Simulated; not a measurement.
# Timings for C2H10B2NP: r²SCAN, CCSD(T) and more

C2H10B2NP (SMILES BNB(P)CC) has 16 atoms, and is taken here as neutral and with spin multiplicity 1. A run at the CCSD(T)/def2-SVP level (138 basis functions) finished in 19 s, on 4 threads of an Arm Neoverse V1.

Neighbour distances include: B–P 1.92 Å, C–C 1.53 Å, B–N 1.41 to 1.44 Å, B–C 1.58 Å. Single points, computed with an electronic-structure code. Hardware for each run: 4 threads of an Arm Neoverse V1.

| Method | Basis | Energy (hartree) | Correlation energy (hartree) | Wall time | Notes |
| --- | --- | --- | --- | --- | --- |
| MP2 | def2-TZVPP (337 functions) | −527.18747 | −0.92043 | 7.8 s | 10 frozen orbitals |
| CCSD(T) | def2-SVP (138 functions) | −526.80092 | −0.85224 | 19 s | 10 frozen orbitals |

No cost ratio is given, since the runs differ in settings.

Another geometry was used too. Neighbour distances include: B–P 1.91 Å, C–C 1.53 Å, B–N 1.41 to 1.42 Å, B–C 1.59 Å. Single point, run with an electronic-structure code. Settings: def2-SVP (138 functions); no search from other starts. r²SCAN-D4 took 1.8 s on 4 threads of an Arm Neoverse V1. Result: energy −527.71092 hartree.

The CCSD(T)/def2-SVP run was launched with `dft run input.yaml --threads 4 --pin off --max-ram 7830MiB --events-out events.jsonl --progress --plain --runs-dir runs`.

Each time is the wall time of a single run on a shared host, where other jobs can slow it. The program was a development build of December 2026, and later builds may differ in speed. Unless noted, its times include a search for a lower state from other starts. The results hold for the settings shown, and need not be converged.
